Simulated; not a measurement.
The cost of calculations on Al31SiN32

The system is a supercell of composition Al31SiN32. A run at the HSE06 level (64 atoms, 1×1×1 shifted k mesh) needed 14 s, on one NVIDIA GB200 GPU and 8 threads of an Arm Neoverse V2.

Cell: 64 atoms, edges of 8.755 Å, angles of 90°, 10.49 Å³ per atom. Single point with forces, populations and analysis of states, run with an electronic-structure code. Settings: plane waves to 420 eV with PAW; a 1×1×1 shifted k mesh; spin-polarised; symmetry off. HSE06 took 14 s on one NVIDIA GB200 GPU and 8 threads of an Arm Neoverse V2. Result: gap 0.55 eV, largest force 0.083 eV/Å, net moment 1.00 μB.

At one k point in this cell, the results of HSE06 may be off.

Another structure of this composition, at the start: 64 atoms, edges of 9.683 Å, angles of 99.4°, 111.9° and 117.6°, 10.65 Å³ per atom. Relaxation of the atoms, run with an electronic-structure code. Further output: populations and fields on a grid. Settings: plane waves to 420 eV with PAW; a 2×2×2 shifted k mesh; spin-polarised. PBE took 5.5 min on 8 threads of an Arm Neoverse N1. Result: no gap.

The HSE06 run was launched with:
    dft run in.yaml --threads 8 --pin off --max-ram 118750MiB --runs-dir r --events-out ev --progress --plain --backend cuda --devices 0, --max-vram 170GiB

Each time is the wall time of a single run on a shared host, where other jobs can slow it. Other jobs may have used the GPU too. The program was a development build of December 2026, and later builds may differ in speed. With spin, its times can include a search for a lower state. Gaps lie between the cell's highest filled and lowest empty level on the k mesh. The 1×1×1 mesh is coarse, and a denser one would cost more. Some runs may not have reached the lowest state. Results belong to these settings; their convergence is not shown here.
